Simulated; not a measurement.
# SnH5OF at 11 levels of theory: results, times and hardware

SnH5OF has 8 atoms, and is taken here as neutral and with spin multiplicity 1. A run at the CCSD(T)/def2-TZVPP level (182 basis functions) needed 29 s, on 4 threads of a virtual AMD Turin. Every run below took under a minute.

Neighbour distances: Sn–F 2.27 Å, Sn–O 2.16 Å, Sn–H 1.69 to 1.73 Å, O–H 0.96 to 1.12 Å. The geometry comes from a search for a transition state. Single points, computed with an electronic-structure code. Settings: core potential. Each one ran with 4 threads of a virtual AMD Turin.

| Method | Basis | Energy (hartree) | Correlation energy (hartree) | HOMO–LUMO gap (eV) | Wall time | Notes |
| --- | --- | --- | --- | --- | --- | --- |
| LDA | def2-TZVPP (182 functions) | −390.89670 | – | – | 0.70 s |  |
| PBE-D4 | def2-TZVPP (182 functions) | −392.26380 | – | – | 0.75 s |  |
| B97M-V | def2-TZVPP (182 functions) | −392.38833 | – | – | 2.3 s |  |
| r²SCAN-D4 | def2-TZVPP (182 functions) | −392.44770 | – | – | 1.3 s |  |
| B3LYP-D4 | def2-TZVPP (182 functions) | −392.53143 | – | – | 1.1 s |  |
| PBE0-D4 | def2-TZVPP (182 functions) | −392.27195 | – | 7.47 | 1.3 s |  |
| ωB97M-V | def2-TZVPP (182 functions) | −392.33122 | – | – | 3.4 s |  |
| PBE-QIDH | def2-TZVPP (182 functions) | −392.05246 | – | – | 2.3 s | 6 frozen orbitals |
| MP2 | def2-QZVPP (346 functions) | −391.75781 | −1.13094 | – | 7.0 s | 6 frozen orbitals |
| RPA@PBE | def2-TZVPP (182 functions) | −391.88031 | −1.32086 | – | 2.4 s | 6 frozen orbitals |
| CCSD(T) | def2-TZVPP (182 functions) | −391.52386 | −0.90829 | – | 29 s | 6 frozen orbitals |

With matching settings and hardware, PBE-QIDH/def2-TZVPP took about as long as B97M-V/def2-TZVPP, RPA@PBE/def2-TZVPP about 1.1 times as long and CCSD(T)/def2-TZVPP about 13 times as long. No ratio to B97M-V/def2-TZVPP is drawn for MP2/def2-QZVPP, since the runs differ in settings.

The CCSD(T)/def2-TZVPP run was launched with `dft run in.yaml --threads 4 --pin off --events-out ev --progress --plain --max-ram 9574MiB`.

Each time is the wall time of a single run on a shared host, where other jobs can slow it. The times of the program are those of a development build of December 2026. Unless noted, its times include a search for a lower state from other starts. Results belong to these settings; their convergence is not shown here.
